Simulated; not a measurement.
# What PBE and CCSD(T) cost for NaF2

NaF2 has 3 atoms, and is taken here with a charge of −1 and with spin multiplicity 3, which need not be its ground state. A run at the CCSD(T)/def2-TZVPPD level (115 basis functions) finished in 7.0 s, on 4 threads of an Intel Xeon 6975P-C (Granite Rapids), building on an earlier run. Every run below took under ten seconds.

Neighbour distances: Na–F 2.15 Å. Single points, computed with an electronic-structure code. Settings: unrestricted; no search from other starts. Hardware for each run: 4 threads of an Intel Xeon 6975P-C (Granite Rapids).

| Method | Basis | Energy (hartree) | Correlation energy (hartree) | Wall time | Notes |
| --- | --- | --- | --- | --- | --- |
| LDA | def2-TZVPD (115 functions) | −359.95040 | – | 0.30 s | started from an earlier run |
| PBE-D4 | def2-TZVPD (115 functions) | −361.77503 | – | 0.60 s | started from an earlier run |
| r²SCAN-D4 | def2-TZVPD (115 functions) | −361.95876 | – | 1.0 s | started from an earlier run |
| HF | STO-3G (19 functions) | −355.39476 | – | 0.05 s |  |
| B3LYP-D4 | def2-TZVPD (115 functions) | −362.08732 | – | 1.1 s | started from an earlier run |
| HSE06-D4 | def2-TZVPD (115 functions) | −361.75900 | – | 0.80 s | started from an earlier run |
| ωB97M-V | def2-TZVPD (115 functions) | −361.98693 | – | 2.4 s | started from an earlier run |
| MP2 | def2-TZVPD (115 functions) | −361.45816 | −0.66575 | 0.70 s | 3 frozen orbitals; started from an earlier run |
| RPA@PBE | def2-TZVPD (115 functions) | −361.81916 | −1.07003 | 0.90 s | 3 frozen orbitals; started from an earlier run |
| CCSD(T) | def2-TZVPPD (115 functions) | −361.50372 | −0.71131 | 7.0 s | 3 frozen orbitals; started from an earlier run |

No ratio to PBE-D4/def2-TZVPD is drawn for the higher levels, because of different settings or a start from an earlier run. The highest filled level lies above zero in at least one run, where the extra charge is then held only by the finite basis. The T1 diagnostic reaches 0.054, so coupled cluster is less dependable here than usual.

The CCSD(T)/def2-TZVPPD run was launched with `dft run in.yaml --threads 4 --pin off --events-out ev --progress --plain --max-ram 3916MiB`.

Times are wall-clock times, each measured once on a host shared with other jobs, which makes it rough. The program was a development build of December 2026, and later builds may differ in speed. The results hold for the settings shown, and need not be converged.
